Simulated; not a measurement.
# The cost of calculations on YPt2

The system is a crystal of composition YPt2. A run at the r²SCAN level (6 atoms, 8×8×8 k mesh) took 32 s, on 1 thread of an Intel Xeon 6975P-C (Granite Rapids). Every run below took under five minutes.

Cell: 6 atoms, space group Cmmm, edges of 6.883, 6.883 and 4.083 Å, angles of 90°, 90° and 144.6°, 18.69 Å³ per atom. Single points with forces and stress, computed with an electronic-structure code. Settings: an 8×8×8 k mesh; no spin polarisation. Each one ran with 1 thread of an Intel Xeon 6975P-C (Granite Rapids).

| Method | Basis | Gap (eV) | Pressure (GPa) | Largest force (eV/Å) | Wall time | Notes |
| --- | --- | --- | --- | --- | --- | --- |
| PBE | PAW, 420 eV | none | 0.0 | 0.003 | 94 s | also bands on a path, DOS, Bader charges, populations and fields on a grid |
| r²SCAN | PAW, 500 eV | none | −2.8 | 0.126 | 32 s |  |

No cost ratio is given, since the runs differ in settings.

The r²SCAN run was launched with `dft run input.yaml --threads 1 --pin off --max-ram 2560MiB --backend cpu --events-out ev --progress --plain --runs-dir out`.

Times are wall-clock times, each measured once on a shared host, where other jobs can slow it. The program was a development build of December 2026, and later builds may differ in speed. Results belong to these settings; their convergence is not shown here.
